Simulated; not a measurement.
# Zr32O64F at 3 levels of theory: results, times and hardware

The system is a supercell of composition Zr32O64F with a charge of −1 per cell. A run at the HSE06 level (97 atoms, 1×1×1 k mesh) finished in 5.0 min, on 8 threads of an Intel Xeon at 2.5 GHz (Skylake/Cascade Lake), building on an earlier run.

Cell: 97 atoms, edges of 10.241, 10.241 and 10.568 Å, angles of 90°, 11.43 Å³ per atom. Single points with forces, computed with an electronic-structure code. Settings: a 1×1×1 k mesh; no spin polarisation. Each one ran with 8 threads of an Intel Xeon at 2.5 GHz (Skylake/Cascade Lake).

| Method | Basis | Gap (eV) | Largest force (eV/Å) | Wall time | Notes |
| --- | --- | --- | --- | --- | --- |
| PBE | PAW (an earlier set), 420 eV | 4.08 | 0.030 | 14 s | started from an earlier run |
| r²SCAN | PAW (an earlier set), 500 eV | 4.60 | 0.060 | 33 s |  |
| HSE06 | PAW (an earlier set), 420 eV | 5.73 | 0.152 | 5.0 min | started from an earlier run; also populations and analysis of states |

No ratio to PBE is drawn for r²SCAN or HSE06, since the runs differ in settings. The gap is 1.65 eV wider with HSE06 than with PBE.

The HSE06 run was launched with `dft run input.yaml --threads 8 --pin off --max-ram 19783MiB --backend cpu --events-out ev --progress --plain --runs-dir out`.

Times are wall-clock times, each measured once on a shared host, where other jobs can slow it. The program was a development build of December 2026, and later builds may differ in speed. Gaps lie between the cell's highest filled and lowest empty level on the k mesh. Results belong to these settings; their convergence is not shown here.
